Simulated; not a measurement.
# How long does CCSD(T) take for CH5GaOS?

CH5GaOS has 9 atoms, and is taken here as neutral and with spin multiplicity 1. A run at the CCSD(T)/def2-TZVPP level (222 basis functions) took 3.4 min, on 4 threads of an AMD EPYC. Every run below took under five minutes.

Neighbour distances include: Ga–S 2.05 Å, Ga–O 2.24 Å, Ga–C 1.94 Å, O–H 0.96 to 0.98 Å. The geometry need not be a minimum. Single points, run with an electronic-structure code. Each one ran with 4 threads of an AMD EPYC.

| Method | Basis | Energy (hartree) | Correlation energy (hartree) | HOMO–LUMO gap (eV) | Wall time | Notes |
| --- | --- | --- | --- | --- | --- | --- |
| LDA | def2-TZVPP (222 functions) | −2434.17627 | – | – | 2.7 s |  |
| PBE-D4 | def2-TZVPP (222 functions) | −2438.90899 | – | – | 4.0 s |  |
| B97M-V | def2-TZVPP (222 functions) | −2439.00809 | – | – | 14 s |  |
| r²SCAN-D4 | def2-TZVPP (222 functions) | −2439.40489 | – | – | 8.0 s |  |
| HF | STO-3G (42 functions) | −2408.22316 | – | – | 0.67 s |  |
| B3LYP-D4 | def2-TZVPP (222 functions) | −2439.58460 | – | – | 6.5 s |  |
| PBE0-D4 | def2-TZVPP (222 functions) | −2438.98452 | – | 5.82 | 7.6 s |  |
| ωB97M-V | def2-TZVPP (222 functions) | −2439.32406 | – | – | 15 s |  |
| B2PLYP | def2-TZVPP (222 functions) | −2438.92292 | – | – | 12 s | 16 frozen orbitals |
| MP2 | def2-QZVPP (423 functions) | −2437.71758 | −1.13017 | – | 42 s | 16 frozen orbitals |
| RPA@PBE | def2-TZVPP (222 functions) | −2437.79222 | −1.32528 | – | 12 s | 16 frozen orbitals |
| CCSD(T) | def2-TZVPP (222 functions) | −2437.42608 | −0.89499 | – | 3.4 min | 16 frozen orbitals |

On like hardware and at like settings, B2PLYP/def2-TZVPP took about 2.9 times as long as PBE-D4/def2-TZVPP, RPA@PBE/def2-TZVPP about 3.1 times and CCSD(T)/def2-TZVPP about 52 times. No ratio to PBE-D4/def2-TZVPP is drawn for MP2/def2-QZVPP, since the runs differ in settings.

The CCSD(T)/def2-TZVPP run was launched with `dft run in.yaml --threads 4 --pin off --events-out ev --progress --plain --max-ram 9574MiB`.

Times are wall-clock times, each measured once on a host shared with other jobs, which makes it rough. The program was a development build of December 2026, and later builds may differ in speed. Unless noted, its times include a search for a lower state from other starts. The results hold for the settings shown, and need not be converged.
